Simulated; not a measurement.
# Timings for MgH2: revPBE and r²SCAN0

MgH2 has 3 atoms, and is taken here with a charge of −1 and with spin multiplicity 2. A run at the r²SCAN0-D4/STO-3G level (11 basis functions) needed 0.35 s, on 4 threads of an Arm Neoverse V2. Every run below took under a minute.

Neighbour distances: Mg–H 1.71 Å. Single point, computed with an electronic-structure code. Settings: STO-3G (11 functions); unrestricted; no search from other starts. r²SCAN0-D4 took 0.35 s on 4 threads of an Arm Neoverse V2. Result: energy −198.27184 hartree.

Another geometry was used too. Neighbour distances: Mg–H 1.79 Å. The geometry need not be a minimum. Single point with forces, run with an electronic-structure code. Settings: 6-31G* (22 functions); unrestricted. revPBE took 15 s on 2 threads of an AMD EPYC 7R13 (Zen 3). Result: energy −201.15523 hartree.

The r²SCAN0-D4/STO-3G run was launched with `dft run in.yaml --threads 4 --pin off --events-out ev --progress --plain --max-ram 3916MiB`.

Times are wall-clock times, each measured once on a shared host, where other jobs can slow it. The times of the program are those of a development build of December 2026. Unless noted, its times include a search for a lower state from other starts. The results hold for the settings shown, and need not be converged.
